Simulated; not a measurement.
# How long does PBE0 take for COSb?

COSb (SMILES [C]#[Sb]=[O]) has 3 atoms, and is taken here as neutral and with spin multiplicity 2. A run at the PBE0/def2-TZVPD level (133 basis functions) needed 1.7 min, on 1 thread of an Intel Xeon at 2.5 GHz (Skylake/Cascade Lake). Every run below took under five minutes.

Neighbour distances: Sb–O 1.76 Å, C–Sb 1.99 Å. Single points, computed with an electronic-structure code. Settings: unrestricted. Each one ran with 1 thread of an Intel Xeon at 2.5 GHz (Skylake/Cascade Lake).
- r²SCAN-D4 (def2-SVP, 54 functions; no search from other starts; core potential): 9.6 s; energy −353.25469 hartree
- HF (STO-3G, 37 functions): 13 s; energy −6362.34040 hartree

No ratio is drawn from the two times, since the runs differ in settings. ⟨S²⟩ of the unrestricted determinant reaches 2.50, against 0.75 for a pure spin state.

Another geometry was used too. Neighbour distances: Sb–O 1.86 Å, C–Sb 2.13 Å. Single point with forces, run with an electronic-structure code. Settings: def2-TZVPD (133 functions); unrestricted; core potential. PBE0 took 1.7 min on 1 thread of an Intel Xeon at 2.5 GHz (Skylake/Cascade Lake). Result: energy −353.26618 hartree, dipole 3.36 D.

⟨S²⟩ of the unrestricted determinant reaches 1.58, against 0.75 for a pure spin state.

The PBE0/def2-TZVPD run was launched with `dft run input.yaml --threads 1 --pin off --max-ram 2610MiB --events-out events.jsonl --progress --plain --runs-dir runs`.

Each time is the wall time of a single run on a host shared with other jobs, which makes it rough. The program was a development build of December 2026, and later builds may differ in speed. Unless noted, its times include a search for a lower state from other starts. The results hold for the settings shown, and need not be converged.
